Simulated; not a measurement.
# The cost of calculations on CH3F2ISi

CH3F2ISi (SMILES C[Si](F)(F)I) has 8 atoms, and is taken here as neutral and with spin multiplicity 3, which need not be its ground state. A run at the RPA@r²SCAN/ANO-RCC-VTZP level (234 basis functions) needed 87 s, on 4 threads of an AMD EPYC 9B45 (Zen 5).

Neighbour distances: Si–I 2.42 Å, Si–F 1.58 Å, Si–C 1.84 Å, C–H 1.09 Å. Single points, run with an electronic-structure code. Each run used 4 threads of an AMD EPYC 9B45 (Zen 5).
- PBEsol-D3(BJ) (x2c-TZVPPall, 237 functions; unrestricted; also forces): 10 s; energy −7640.56771 hartree, dipole 2.00 D
- B97 (def2-TZVPP, 227 functions; unrestricted; core potential; also forces): 17 s; energy −826.80599 hartree, dipole 1.82 D
- RPA@r²SCAN (ANO-RCC-VTZP, 234 functions; no frozen orbitals; restricted open-shell): 87 s; energy −7642.98691 hartree, correlation energy −2.27730 hartree

No ratio to PBEsol-D3(BJ)/x2c-TZVPPall is drawn for B97/def2-TZVPP or RPA@r²SCAN/ANO-RCC-VTZP, since the runs differ in settings.

The RPA@r²SCAN/ANO-RCC-VTZP run was launched with `dft run in.yaml --threads 4 --pin off --events-out ev --progress --plain --max-ram 10444MiB`.

Times are wall-clock times, each measured once on a host shared with other jobs, which makes it rough. The program was a development build of December 2026, and later builds may differ in speed. Unless noted, its times include a search for a lower state from other starts. Results belong to these settings; their convergence is not shown here.
